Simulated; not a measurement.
# Mg15ZnTe16 at 2 levels of theory: results, times and hardware

The system is a periodic cell of composition Mg15ZnTe16. A run at the HSE06 level (64 atoms, 1×1×1 k mesh) took 54 s, on one NVIDIA GB300 GPU and 8 threads of an Arm Neoverse V2. Every run below took under a minute.

Cell: 64 atoms, edges of 12.830 Å, angles of 90°, 33.00 Å³ per atom. Single points with forces, populations and analysis of states, run with an electronic-structure code. Settings: a 1×1×1 k mesh; no spin polarisation. Hardware for each run: one NVIDIA GB300 GPU and 8 threads of an Arm Neoverse V2.

| Method | Basis | Gap (eV) | Largest force (eV/Å) | Wall time |
| --- | --- | --- | --- | --- |
| r²SCAN | PAW, 500 eV | 2.97 | 0.108 | 7.3 s |
| HSE06 | PAW, 420 eV | 3.22 | 0.182 | 54 s |

No cost ratio is given, since the runs differ in settings.

The HSE06 run was launched with `dft run in.yaml --threads 8 --pin off --max-ram 118750MiB --runs-dir r --events-out ev --progress --plain --backend cuda --devices 0,`.

Each time is the wall time of a single run on a shared host, where other jobs can slow it. Other jobs may have used the GPU too. The times of the program are those of a development build of December 2026. Gaps are read on the k mesh, which can miss the band edges. Results belong to these settings; their convergence is not shown here.
